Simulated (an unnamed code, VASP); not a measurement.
# What PBE and HSE06 cost for MnZn

The system is a crystal of composition MnZn. A run at the HSE06 level (2 atoms, 5×5×5 k mesh) needed 28 min in VASP, with 1 MPI rank on an Intel Xeon Platinum 8375C (Ice Lake).

Cell: 2 atoms, space group Pm-3m, edges of 3.070 Å, angles of 90°, 14.47 Å³ per atom. Single points with populations, run with VASP 6.6.1. Settings: spin-polarised. Each run used 1 MPI rank on an Intel Xeon Platinum 8375C (Ice Lake).
- PBE (plane waves to 500 eV with PAW (Mn_pv, Zn); 7×7×7 mesh): 17 s; no gap, pressure −4.6 GPa, net moment 3.23 μB
- r²SCAN (plane waves to 550 eV with PAW (Mn_pv, Zn); 8×8×8 mesh): 85 s; no gap, pressure 0.1 GPa, net moment 3.86 μB
- HSE06 (plane waves to 400 eV with PAW (Mn_pv, Zn); 5×5×5 mesh): 28 min; no gap, pressure 8.9 GPa, net moment 4.44 μB

No ratio to PBE is drawn for r²SCAN or HSE06, since the runs differ in settings. The times of r²SCAN and HSE06 include a first step with PBE, which took 20 s and 7.0 s.

The starting cell is the same as above. Relaxations of cell and atoms, computed with the unnamed code. Further output: populations. Settings: spin-polarised. Each one ran with 1 thread of an Arm Neoverse V1.
- PBE (plane waves to 420 eV with PAW; 18×18×18 mesh; also fields on a grid): relaxed volume 13.39 Å³/atom, no gap, net moment 2.87 μB
- r²SCAN (plane waves to 500 eV with PAW; 14×14×14 mesh): relaxed volume 14.40 Å³/atom, no gap, net moment 3.83 μB

Each step of the HSE06 run was launched with `mpirun -np 1 vasp_std > vasp.out`.

Each time is the wall time of a single run on a shared host, where other jobs can slow it. The unnamed code was a development build of December 2026. Some runs may not have reached the lowest state. The results hold for the settings shown, and need not be converged.
